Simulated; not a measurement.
# C3H3In: results and run times by method

C3H3In (SMILES [CH]1=[C]2[CH2][In]12) has 7 atoms, and is taken here as neutral and with spin multiplicity 1. A run at the r²SCAN-D4/def2-SVP level (83 basis functions) took 0.50 s, on 2 threads of an AMD EPYC 9B45 (Zen 5). Every run below took under ten seconds.

Neighbour distances: In–C 2.47 to 2.55 Å, C–C 1.26 to 1.37 Å, C–H 1.07 to 1.09 Å. Single points, run with an electronic-structure code. Each one ran with 2 threads of an AMD EPYC 9B45 (Zen 5).
- r²SCAN-D4 (def2-SVP, 83 functions; no search from other starts; core potential): 0.50 s; energy −306.10615 hartree
- HF (STO-3G, 45 functions): 0.18 s; energy −5796.68982 hartree

No ratio is drawn from the two times, since the runs differ in settings.

The r²SCAN-D4/def2-SVP run was launched with `dft run input.yaml --threads 2 --pin off --max-ram 4350MiB --events-out events.jsonl --progress --plain --runs-dir runs`.

Times are wall-clock times, each measured once on a host shared with other jobs, which makes it rough. The times of the program are those of a development build of December 2026. Unless noted, its times include a search for a lower state from other starts. The results hold for the settings shown, and need not be converged.
